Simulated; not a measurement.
# BPHS at 11 levels of theory: results, times and hardware

BPHS has 4 atoms, and is taken here as neutral and with spin multiplicity 2. A run at the CCSDT(Q)/cc-pVDZ level (55 basis functions) needed 2.7 min, on 1 thread of an Arm Neoverse V1. Every run below took under five minutes.

Neighbour distances: P–S 1.97 Å, B–P 1.84 Å, B–H 1.19 Å. Single points, run with an electronic-structure code. Settings: cc-pVDZ (55 functions). Each one ran with 1 thread of an Arm Neoverse V1.

| Method | Energy (hartree) | Correlation energy (hartree) | Dipole (D) | Wall time | Notes |
| --- | --- | --- | --- | --- | --- |
| PBE | −764.52923 | – | – | 13 s | unrestricted |
| B97M-V | −764.72246 | – | – | 48 s | unrestricted |
| r²SCAN | −764.82762 | – | 1.93 | 37 s | unrestricted; also forces |
| HF | −763.44676 | – | – | 6.0 s | unrestricted |
| B3LYP | −764.93037 | – | – | 6.0 s | unrestricted |
| PBE0 | −764.58898 | – | 2.33 | 7.0 s | unrestricted; also forces |
| r²SCAN0 | −764.81205 | – | – | 22 s | unrestricted |
| B2PLYP | −764.58862 | – | – | 9.5 s | 11 frozen orbitals; unrestricted |
| RPA@PBE | −763.94841 | −0.54372 | – | 16 s | 11 frozen orbitals; unrestricted |
| CCSD(T) | −763.79514 | −0.36771 | – | 31 s | 11 frozen orbitals; restricted open-shell; also forces |
| CCSDT(Q) | −763.79876 | −0.37132 | – | 2.7 min | 11 frozen orbitals; restricted open-shell |

No ratio to PBE is drawn for the higher levels, because of different settings or searches for a lower state. ⟨S²⟩ of the unrestricted determinant reaches 1.39, against 0.75 for a pure spin state. CCSDT(Q) lies 3.62 millihartree below CCSD(T). The T1 diagnostic reaches 0.054, so coupled cluster is less dependable here than usual.

The CCSDT(Q) run was launched with `dft run in.yaml --threads 1 --pin off --events-out ev --progress --plain --max-ram 2393MiB`.

Times are wall-clock times, each measured once on a host shared with other jobs, which makes it rough. The times of the program are those of a development build of December 2026. Unless noted, its times include a search for a lower state from other starts. The results hold for the settings shown, and need not be converged.
